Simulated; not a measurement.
AlBNH4O2F at 11 levels of theory: results, times and hardware

AlBNH4O2F (SMILES [OH][AlH][NH]B(O)F) has 10 atoms, and is taken here as neutral and with spin multiplicity 1. A run at the CCSD(T)/def2-TZVPP level (253 basis functions) finished in 82 s, on 4 threads of an Intel Xeon Platinum 8581C (Emerald Rapids). Every run below took under five minutes.

Neighbour distances include: Al–O 1.69 Å, Al–N 1.80 Å, B–F 1.35 Å, B–O 1.36 Å. Single points, run with an electronic-structure code. Each one ran with 4 threads of an Intel Xeon Platinum 8581C (Emerald Rapids).

Method     Basis                       Energy (hartree)  Correlation energy (hartree)  HOMO–LUMO gap (eV)  Dipole (D)  Wall time  Notes
BLYP-D4    def2-TZVPP (253 functions)  −575.10621        –                             5.73                –           1.3 s
revPBE-D4  def2-TZVPP (253 functions)  −574.99215        –                             5.81                –           1.3 s
B97M-V     def2-TZVPP (253 functions)  −575.01152        –                             6.32                –           3.9 s
r²SCAN-D4  def2-TZVPP (253 functions)  −574.96310        –                             6.50                1.76        2.5 s      also forces
BHLYP-D4   def2-TZVPP (253 functions)  −575.01159        –                             10.07               –           1.9 s
HSE06-D4   def2-TZVPP (253 functions)  −574.65950        –                             7.22                –           2.1 s
PBE0-D4    def2-TZVPP (253 functions)  −574.68097        –                             8.00                –           1.8 s
PBE-QIDH   def2-TZVPP (253 functions)  −574.55061        –                             –                   –           3.5 s      10 frozen orbitals
MP2        def2-QZVPP (475 functions)  −574.19579        −1.19628                      –                   –           13 s       10 frozen orbitals
RPA@PBE    def2-TZVPP (253 functions)  −574.61638        −1.70873                      –                   –           3.9 s      10 frozen orbitals
CCSD(T)    def2-TZVPP (253 functions)  −574.13934        −1.16275                      –                   –           82 s       10 frozen orbitals

With matching settings and hardware, PBE-QIDH/def2-TZVPP took about 2.7 times as long as BLYP-D4/def2-TZVPP, RPA@PBE/def2-TZVPP about 3.0 times and CCSD(T)/def2-TZVPP about 63 times. No ratio to BLYP-D4/def2-TZVPP is drawn for r²SCAN-D4/def2-TZVPP or MP2/def2-QZVPP, since the runs differ in settings.

The CCSD(T)/def2-TZVPP run was launched with:
    dft run in.yaml --threads 4 --pin off --events-out ev --progress --plain --max-ram 10444MiB

Times are wall-clock times, each measured once on a shared host, where other jobs can slow it. The program was a development build of December 2026, and later builds may differ in speed. Unless noted, its times include a search for a lower state from other starts. The results hold for the settings shown, and need not be converged.
